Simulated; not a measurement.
The cost of calculations on C3H5BN2

C3H5BN2 (SMILES Bn1ccnc1) has 11 atoms, and is taken here as neutral and with spin multiplicity 3, which need not be its ground state. A run at the PBE0/def2-SVPD level (160 basis functions) finished in 4.2 s, on 2 threads of an Intel Xeon 6975P-C (Granite Rapids).

Neighbour distances include: C–N 1.30 to 1.40 Å, C–C 1.37 Å, B–N 1.43 Å, C–H 1.09 Å. Single point, run with an electronic-structure code. Settings: def2-SVPD (160 functions); unrestricted. PBE0 took 4.2 s on 2 threads of an Intel Xeon 6975P-C (Granite Rapids). Result: energy −251.09183 hartree.

Another geometry was used too. Neighbour distances include: C–N 1.29 to 1.39 Å, C–C 1.35 Å, B–N 1.41 Å, C–H 1.07 Å. Single point, run with an electronic-structure code. Settings: def2-SVP (109 functions); unrestricted; no search from other starts. r²SCAN-D4 took 2.0 s on 2 threads of an Intel Xeon 6975P-C (Granite Rapids). Result: energy −251.22917 hartree.

The PBE0/def2-SVPD run was launched with:
    dft run input.yaml --threads 2 --pin off --max-ram 5220MiB --events-out events.jsonl --progress --plain --runs-dir runs

Each time is the wall time of a single run on a host shared with other jobs, which makes it rough. The program was a development build of December 2026, and later builds may differ in speed. Unless noted, its times include a search for a lower state from other starts. The results hold for the settings shown, and need not be converged.
